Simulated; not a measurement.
# Timings for Ti3Si5: PBE, PBE0 and more

Ti3Si5 has 8 atoms, and is taken here with a charge of +1 and with spin multiplicity 2. A run at the PBE0-D4/def2-TZVP level (320 basis functions) took 2.2 min, on 4 threads of an Arm Neoverse V1. Every run below took under five minutes.

Neighbour distances: Ti–Ti 2.23 to 2.65 Å, Ti–Si 2.44 to 2.73 Å, Si–Si 2.31 to 2.52 Å. Single points, computed with an electronic-structure code. Settings: def2-TZVP (320 functions); unrestricted; no search from other starts. Hardware for each run: 4 threads of an Arm Neoverse V1.

| Method | Energy (hartree) | Wall time | Notes |
| --- | --- | --- | --- |
| PBE-D4 | −3994.30795 | 32 s | started from an earlier run |
| r²SCAN-D4 | −3995.41089 | 3.0 min | started from an earlier run |
| PBE0-D4 | −3994.39071 | 2.2 min |  |

No ratio to PBE-D4 is drawn for r²SCAN-D4 or PBE0-D4, because of different settings or a start from an earlier run. ⟨S²⟩ of the unrestricted determinant reaches 1.55, against 0.75 for a pure spin state.

The PBE0-D4 run was launched with `dft run in.yaml --threads 4 --pin off --events-out ev --progress --plain --max-ram 6963MiB`.

Each time is the wall time of a single run on a host shared with other jobs, which makes it rough. The times of the program are those of a development build of December 2026. Results belong to these settings; their convergence is not shown here.
